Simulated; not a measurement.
# BNH4Te at 6 levels of theory: results, times and hardware

BNH4Te (SMILES NB[TeH]) has 7 atoms, and is taken here as neutral and with spin multiplicity 1. A run at the CCSD(T)/def2-TZVPP level (168 basis functions) took 53 s, on 2 threads of an Arm Neoverse V1. Every run below took under a minute.

Neighbour distances include: B–Te 2.17 Å, B–N 1.39 Å, Te–H 1.65 Å, N–H 1.01 Å. Single points, computed with an electronic-structure code. Settings: def2-TZVPP (168 functions); core potential. Each one ran with 2 threads of an Arm Neoverse V1.

| Method | Energy (hartree) | Correlation energy (hartree) | HOMO–LUMO gap (eV) | Wall time | Notes |
| --- | --- | --- | --- | --- | --- |
| PBE-D4 | −349.99947 | – | – | 1.6 s |  |
| r²SCAN-D4 | −350.17217 | – | – | 3.3 s |  |
| B3LYP-D4 | −350.22303 | – | – | 2.3 s |  |
| PBE0-D4 | −350.02890 | – | 5.99 | 2.3 s |  |
| ωB97M-V | −350.04533 | – | – | 7.5 s |  |
| CCSD(T) | −349.35928 | −0.80887 | – | 53 s | 6 frozen orbitals |

At the same numerical settings on the same kind of machine, r²SCAN-D4 took about 2.1 times as long as PBE-D4, ωB97M-V about 4.7 times and CCSD(T) about 33 times.

The CCSD(T) run was launched with `dft run in.yaml --threads 2 --pin off --events-out ev --progress --plain --max-ram 4352MiB`.

Each time is the wall time of a single run on a host shared with other jobs, which makes it rough. The times of the program are those of a development build of December 2026. Unless noted, its times include a search for a lower state from other starts. Results belong to these settings; their convergence is not shown here.
